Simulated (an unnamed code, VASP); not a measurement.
# What G₀W₀@PBE cost for BeSiN2

The system is a crystal of composition BeSiN2. A run at the G₀W₀@PBE level (4 atoms, 6×6×4 k mesh) took 4.5 min in the unnamed code, on 2 threads of an Arm Neoverse V1.

Cell: 4 atoms, space group P3m1, edges of 2.877, 2.877 and 4.690 Å, angles of 90°, 90° and 120°, 8.41 Å³ per atom. Single points, computed with the unnamed code. Settings: plane waves to 420 eV with PAW; no spin polarisation. Each run used 2 threads of an Arm Neoverse V1.
- G₀W₀@HSE06 (6×6×4 mesh; 126 empty bands; screening to 140 eV; contour deformation): 1.9 min; gap 5.04 eV
- G₀W₀@LDA (6×6×4 mesh; 126 empty bands; screening to 140 eV; contour deformation): 72 s; gap 4.54 eV
- G₀W₀@PBE (6×6×4 mesh; 232 empty bands; screening to 210 eV; contour deformation): 4.5 min; gap 4.63 eV
- G₀W₀@PBE (9×9×4 mesh; 54 empty bands; screening to 80 eV; contour deformation): 87 s; gap 4.32 eV

No ratio to G₀W₀@HSE06 is drawn for G₀W₀@PBE (9×9×4 mesh), since the runs differ in settings. The 5.04 eV of G₀W₀@HSE06 is a quasiparticle gap; its starting point has 4.26 eV.

The cell is the same as above. Single point with forces, stress and fields on a grid, run with VASP 6.6.1. Settings: plane waves to 520 eV with PAW (Be, N, Si); a 6×6×4 k mesh; no spin polarisation. HSE06 result: gap 4.24 eV, pressure −1.7 GPa, largest force 0.058 eV/Å.

The G₀W₀@PBE (6×6×4 mesh) run was launched with `dft run input.yaml --threads 2 --pin off --max-ram 3686MiB --backend cpu --events-out ev --progress --plain --runs-dir out`.

Each time is the wall time of a single run on a shared host, where other jobs can slow it. The times of the unnamed code are those of a development build of December 2026. Gaps are read on the k mesh, which can miss the band edges. The results hold for the settings shown, and need not be converged.
